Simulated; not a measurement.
CH3MgN: results and run times by method

CH3MgN has 6 atoms, and is taken here as neutral and with spin multiplicity 1. A run at the r²SCAN-D4/def2-SVP level (61 basis functions) needed 0.83 s, on 2 threads of an Arm Neoverse V2. Every run below took under ten seconds.

Neighbour distances: Mg–N 2.10 Å, C–N 1.17 Å, Mg–H 1.80 Å, C–H 1.09 Å. No bond of normal length joins CH2MgN and H, which come within 1.04 Å. Single points, computed with an electronic-structure code. Hardware for each run: 2 threads of an Arm Neoverse V2.

Method     Basis                    Energy (hartree)  Wall time  Notes
r²SCAN-D4  def2-SVP (61 functions)  −294.38759        0.83 s     no search from other starts
HF         STO-3G (22 functions)    −289.73579        0.08 s

No ratio is drawn from the two times, since the runs differ in settings.

The r²SCAN-D4/def2-SVP run was launched with:
    dft run input.yaml --threads 2 --pin off --max-ram 4350MiB --events-out events.jsonl --progress --plain --runs-dir runs

Each time is the wall time of a single run on a host shared with other jobs, which makes it rough. The times of the program are those of a development build of December 2026. Unless noted, its times include a search for a lower state from other starts. Results belong to these settings; their convergence is not shown here.
